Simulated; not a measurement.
# C3H4N2S at 3 levels of theory: results, times and hardware

C3H4N2S (SMILES Nc1ccns1) has 10 atoms, and is taken here as neutral and with spin multiplicity 1. A run at the CCSD(T)/def2-SVP level (108 basis functions) needed 12 s, on 2 threads of an Intel Xeon at 2.7 GHz.

Neighbour distances include: N–S 1.67 Å, C–S 1.73 Å, C–N 1.31 to 1.37 Å, C–C 1.38 to 1.42 Å. Single points, run with an electronic-structure code. Hardware for each run: 2 threads of an Intel Xeon at 2.7 GHz.
- MP2 (def2-TZVPP, 253 functions; 10 frozen orbitals): 9.0 s; energy −623.48952 hartree, correlation energy −1.05539 hartree
- CCSD(T) (def2-SVP, 108 functions; 10 frozen orbitals): 12 s; energy −622.95088 hartree, correlation energy −0.92085 hartree

No cost ratio is given, since the runs differ in settings.

Another geometry was used too. Neighbour distances include: N–S 1.64 Å, C–S 1.74 Å, C–N 1.30 to 1.37 Å, C–C 1.37 to 1.40 Å. Single point, computed with an electronic-structure code. Settings: def2-SVP (108 functions); no search from other starts. r²SCAN-D4 took 1.7 s on 2 threads of an Intel Xeon at 2.7 GHz. Result: energy −623.95860 hartree.

The CCSD(T)/def2-SVP run was launched with `dft run input.yaml --threads 2 --pin off --max-ram 4350MiB --events-out events.jsonl --progress --plain --runs-dir runs`.

Times are wall-clock times, each measured once on a host shared with other jobs, which makes it rough. The program was a development build of December 2026, and later builds may differ in speed. Unless noted, its times include a search for a lower state from other starts. The results hold for the settings shown, and need not be converged.
